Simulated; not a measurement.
# BSiH3Se at 3 levels of theory: results, times and hardware

BSiH3Se (SMILES [BH3-][Si+]=[Se]) has 6 atoms, and is taken here as neutral and with spin multiplicity 1. A run at the CCSD(T)/def2-TZVPP level (163 basis functions) took 24 s, on 2 threads of an Arm Neoverse V2. Every run below took under a minute.

Neighbour distances: Si–Se 2.11 Å, B–Si 1.94 Å, B–H 1.20 Å. Single points, computed with an electronic-structure code. Each run used 2 threads of an Arm Neoverse V2.

| Method | Basis | Energy (hartree) | Wall time | Notes |
| --- | --- | --- | --- | --- |
| r²SCAN-D4 | def2-SVP (79 functions) | −2717.23109 | 1.0 s | no search from other starts |
| HF | STO-3G (35 functions) | −2685.23622 | 0.12 s |  |

No ratio is drawn from the two times, since the runs differ in settings.

Another geometry was used too. Neighbour distances: Si–Se 2.05 Å, B–Si 1.96 Å, B–H 1.21 Å. Single point, run with an electronic-structure code. Settings: def2-TZVPP (163 functions). CCSD(T) (15 frozen orbitals) took 24 s on 2 threads of an Arm Neoverse V2. Result: energy −2715.74901 hartree, correlation energy −0.55091 hartree.

The CCSD(T)/def2-TZVPP run was launched with `dft run input.yaml --threads 2 --pin off --max-ram 4350MiB --events-out events.jsonl --progress --plain --runs-dir runs`.

Each time is the wall time of a single run on a shared host, where other jobs can slow it. The program was a development build of December 2026, and later builds may differ in speed. Unless noted, its times include a search for a lower state from other starts. The results hold for the settings shown, and need not be converged.
